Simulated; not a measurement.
The cost of calculations on Li3F2

Li3F2 has 5 atoms, and is taken here as neutral and with spin multiplicity 2. A run at the PBE0-D4/def2-TZVP level (104 basis functions) finished in 1.5 s, on 4 threads of an Arm Neoverse V2. Every run below took under ten seconds.

Neighbour distances: Li–F 1.64 to 1.72 Å. Single points, computed with an electronic-structure code. Settings: def2-TZVP (104 functions); unrestricted. Each run used 4 threads of an Arm Neoverse V2.

Method     Energy (hartree)  Wall time  Notes
PBE-D4     −222.28239        0.80 s     no search from other starts; started from an earlier run
r²SCAN-D4  −222.43837        1.9 s      no search from other starts; started from an earlier run
PBE0-D4    −222.28585        1.5 s

No ratio to PBE-D4 is drawn for r²SCAN-D4 or PBE0-D4, because of different settings or a start from an earlier run.

The PBE0-D4 run was launched with:
    dft run in.yaml --threads 4 --pin off --events-out ev --progress --plain --max-ram 3916MiB

Each time is the wall time of a single run on a host shared with other jobs, which makes it rough. The program was a development build of December 2026, and later builds may differ in speed. Unless noted, its times include a search for a lower state from other starts. Results belong to these settings; their convergence is not shown here.
